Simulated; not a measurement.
# What HF and r²SCAN cost for C2H3B

C2H3B (SMILES [BH2-]1[C+]=C1) has 6 atoms, and is taken here as neutral and with spin multiplicity 1. A run at the r²SCAN-D4/def2-SVP level (57 basis functions) took 1.1 s, on 1 thread of an Arm Neoverse V1. Every run below took under ten seconds.

Neighbour distances: C–C 1.28 Å, B–C 1.59 to 1.76 Å, C–H 1.07 Å, B–H 1.17 to 1.18 Å. Single points, computed with an electronic-structure code. Each run used 1 thread of an Arm Neoverse V1.

| Method | Basis | Energy (hartree) | Wall time | Notes |
| --- | --- | --- | --- | --- |
| r²SCAN-D4 | def2-SVP (57 functions) | −102.57258 | 1.1 s | no search from other starts |
| HF | STO-3G (18 functions) | −100.74230 | 0.08 s |  |

No ratio is drawn from the two times, since the runs differ in settings.

The r²SCAN-D4/def2-SVP run was launched with `dft run input.yaml --threads 1 --pin off --max-ram 2610MiB --events-out events.jsonl --progress --plain --runs-dir runs`.

Each time is the wall time of a single run on a host shared with other jobs, which makes it rough. The times of the program are those of a development build of December 2026. Unless noted, its times include a search for a lower state from other starts. Results belong to these settings; their convergence is not shown here.
